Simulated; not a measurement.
# C4H8ClFO: results and run times by method

C4H8ClFO (SMILES CC(CCl)OCF) has 15 atoms, and is taken here as neutral and with spin multiplicity 1. A run at the CCSD(T)/def2-SVP level (142 basis functions) needed 41 s, on 4 threads of an Arm Neoverse V1. Every run below took under a minute.

Neighbour distances include: C–Cl 1.81 Å, C–F 1.38 Å, C–O 1.37 to 1.43 Å, C–C 1.52 to 1.53 Å. Single points, run with an electronic-structure code. Each one ran with 4 threads of an Arm Neoverse V1.

| Method | Basis | Energy (hartree) | Correlation energy (hartree) | Wall time | Notes |
| --- | --- | --- | --- | --- | --- |
| MP2 | def2-TZVPP (340 functions) | −791.43507 | −1.36199 | 13 s | 11 frozen orbitals |
| CCSD(T) | def2-SVP (142 functions) | −790.68626 | −1.16044 | 41 s | 11 frozen orbitals |

No cost ratio is given, since the runs differ in settings.

Another geometry was used too. Neighbour distances include: C–Cl 1.78 Å, C–F 1.38 Å, C–O 1.36 to 1.43 Å, C–C 1.52 to 1.53 Å. Single point, run with an electronic-structure code. Settings: def2-SVP (142 functions); no search from other starts. r²SCAN-D4 took 2.0 s on 4 threads of an Arm Neoverse V1. Result: energy −791.90046 hartree.

The CCSD(T)/def2-SVP run was launched with `dft run input.yaml --threads 4 --pin off --max-ram 7830MiB --events-out events.jsonl --progress --plain --runs-dir runs`.

Times are wall-clock times, each measured once on a shared host, where other jobs can slow it. The program was a development build of December 2026, and later builds may differ in speed. Unless noted, its times include a search for a lower state from other starts. Results belong to these settings; their convergence is not shown here.
